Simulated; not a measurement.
What r²SCAN and CCSD(T) cost for C2H10AlBSi

C2H10AlBSi (SMILES B[CH2][AlH][CH2][SiH3]) has 15 atoms, and is taken here as neutral and with spin multiplicity 1. A run at the CCSD(T)/def2-SVP level (128 basis functions) finished in 14 s, on 2 threads of an Intel Xeon Platinum 8259CL (Cascade Lake).

Neighbour distances include: Si–C 1.88 Å, Al–C 1.95 to 1.99 Å, B–C 1.52 Å, Si–H 1.50 Å. Single points, run with an electronic-structure code. Each one ran with 2 threads of an Intel Xeon Platinum 8259CL (Cascade Lake).

Method   Basis                       Energy (hartree)  Correlation energy (hartree)  Wall time  Notes
MP2      def2-TZVPP (317 functions)  −637.81124        −0.66695                      11 s       13 frozen orbitals
CCSD(T)  def2-SVP (128 functions)    −637.47896        −0.63618                      14 s       13 frozen orbitals

No ratio is drawn from the two times, since the runs differ in settings.

Another geometry was used too. Neighbour distances include: Si–C 1.91 Å, Al–C 1.99 to 2.02 Å, B–C 1.52 Å, Si–H 1.47 Å. Single point, computed with an electronic-structure code. Settings: def2-SVP (128 functions); no search from other starts. r²SCAN-D4 took 2.6 s on 2 threads of an Intel Xeon Platinum 8259CL (Cascade Lake). Result: energy −638.60945 hartree, HOMO–LUMO gap 4.37 eV.

The CCSD(T)/def2-SVP run was launched with:
    dft run input.yaml --threads 2 --pin off --max-ram 5220MiB --events-out events.jsonl --progress --plain --runs-dir runs

Times are wall-clock times, each measured once on a host shared with other jobs, which makes it rough. The program was a development build of December 2026, and later builds may differ in speed. Unless noted, its times include a search for a lower state from other starts. The results hold for the settings shown, and need not be converged.
